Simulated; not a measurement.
The cost of calculations on C6H14Te

C6H14Te has 21 atoms, and is taken here with a charge of +1 and with spin multiplicity 2. A run at the RPA@PBE/def2-SVP level (180 basis functions) needed 6.9 s, on 8 threads of an Arm Neoverse V2.

Neighbour distances: C–Te 2.22 Å, C–C 1.52 Å, C–H 1.10 Å. Single points, computed with an electronic-structure code. Settings: def2-SVP (180 functions); unrestricted; core potential. Each one ran with 8 threads of an Arm Neoverse V2.

Method   Energy (hartree)  Correlation energy (hartree)  Wall time  Notes
BLYP     −504.41587        –                             2.9 s
PBE      −504.28566        –                             2.9 s
r²SCAN   −504.58600        –                             4.5 s
HF       −501.92915        –                             2.1 s
B3LYP    −504.72585        –                             3.3 s
PBE0-D4  −504.37052        –                             3.6 s
ωB97M-V  −504.44527        –                             12 s
B2PLYP   −504.05840        –                             5.7 s      10 frozen orbitals
MP2      −502.90227        −0.97312                      2.7 s      10 frozen orbitals
RPA@PBE  −503.51684        −1.64864                      6.9 s      10 frozen orbitals

No ratio to PBE is drawn for the higher levels, because of searches for a lower state.

The RPA@PBE run was launched with:
    dft run run.yaml --threads 8 --pin off --max-ram 17400MiB --events-out events.jsonl --progress --plain --runs-dir runs

Each time is the wall time of a single run on a host shared with other jobs, which makes it rough. The program was a development build of December 2026, and later builds may differ in speed. Unless noted, its times include a search for a lower state from other starts. The results hold for the settings shown, and need not be converged.
